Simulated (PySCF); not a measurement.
# C4H10OSi: results and run times by method

C4H10OSi (SMILES CO[SiH2]C1CC1) has 16 atoms, and is taken here as neutral and with spin multiplicity 1. A TDDFT calculation at the PBE0/def2-SVPD level (207 basis functions) finished in 28 s in PySCF, on 1 thread of an Arm Neoverse V2. Every run below took under a minute.

Neighbour distances include: Si–O 1.62 Å, Si–C 1.87 Å, C–O 1.39 Å, C–C 1.49 to 1.50 Å. TDDFT calculations with polarisability, computed with PySCF 2.14.0 (with in-house routines). Settings: density fitting. Hardware for each run: 1 thread of an Arm Neoverse V2.
- PBE (6-311G**, 176 functions; 3 singlets and 2 triplets): 20 s; lowest singlet excitation 6.14 eV, HOMO–LUMO gap 6.08 eV
- PBE0 (def2-SVPD, 207 functions; 6 singlets and 2 triplets; also fields on a grid): 28 s; lowest singlet excitation 6.93 eV, HOMO–LUMO gap 8.34 eV

No ratio is drawn from the two times, since the runs differ in settings.

Each time is the wall time of a single run on a host shared with other jobs, which makes it rough. Results belong to these settings; their convergence is not shown here.
